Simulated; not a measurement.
# Timings for C2H6GeOS: PBE, CCSD(T) and more

C2H6GeOS (SMILES CC(=S)[O][GeH3]) has 11 atoms, and is taken here as neutral and with spin multiplicity 1. A run at the CCSD(T)/def2-TZVPP level (267 basis functions) took 7.3 min, on 4 threads of an Intel Xeon at 2.5 GHz. Every run below took under ten minutes.

Neighbour distances include: Ge–O 1.81 Å, C–S 1.63 Å, C–O 1.33 Å, C–C 1.50 Å. Single points, run with an electronic-structure code. Hardware for each run: 4 threads of an Intel Xeon at 2.5 GHz.

| Method | Basis | Energy (hartree) | Correlation energy (hartree) | HOMO–LUMO gap (eV) | Dipole (D) | Wall time | Notes |
| --- | --- | --- | --- | --- | --- | --- | --- |
| PBE-D4 | def2-TZVPP (267 functions) | −2629.64953 | – | 2.89 | 4.69 | 12 s | also forces |
| r²SCAN-D4 | def2-TZVPP (267 functions) | −2630.19713 | – | 3.26 | 4.91 | 20 s | also forces |
| B3LYP-D4 | def2-TZVPP (267 functions) | −2630.39816 | – | 4.56 | 4.86 | 24 s | also forces |
| PBE0-D4 | def2-TZVPP (267 functions) | −2629.74197 | – | 5.01 | – | 17 s |  |
| ωB97X-V | def2-TZVPP (267 functions) | −2630.01446 | – | 9.57 | – | 31 s |  |
| B2PLYP | def2-TZVPP (267 functions) | −2629.69688 | – | – | – | 30 s | 17 frozen orbitals |
| MP2 | def2-QZVPP (510 functions) | −2628.43972 | −1.31734 | – | – | 69 s | 17 frozen orbitals |
| CCSD(T) | def2-TZVPP (267 functions) | −2628.14241 | −1.08109 | – | – | 7.3 min | 17 frozen orbitals |

With matching settings and hardware, B2PLYP/def2-TZVPP took about as long as ωB97X-V/def2-TZVPP, and CCSD(T)/def2-TZVPP about 14 times as long. No ratio to ωB97X-V/def2-TZVPP is drawn for MP2/def2-QZVPP, since the runs differ in settings.

The CCSD(T)/def2-TZVPP run was launched with `dft run in.yaml --threads 4 --pin off --events-out ev --progress --plain --max-ram 10444MiB`.

Times are wall-clock times, each measured once on a host shared with other jobs, which makes it rough. The program was a development build of December 2026, and later builds may differ in speed. Unless noted, its times include a search for a lower state from other starts. The results hold for the settings shown, and need not be converged.
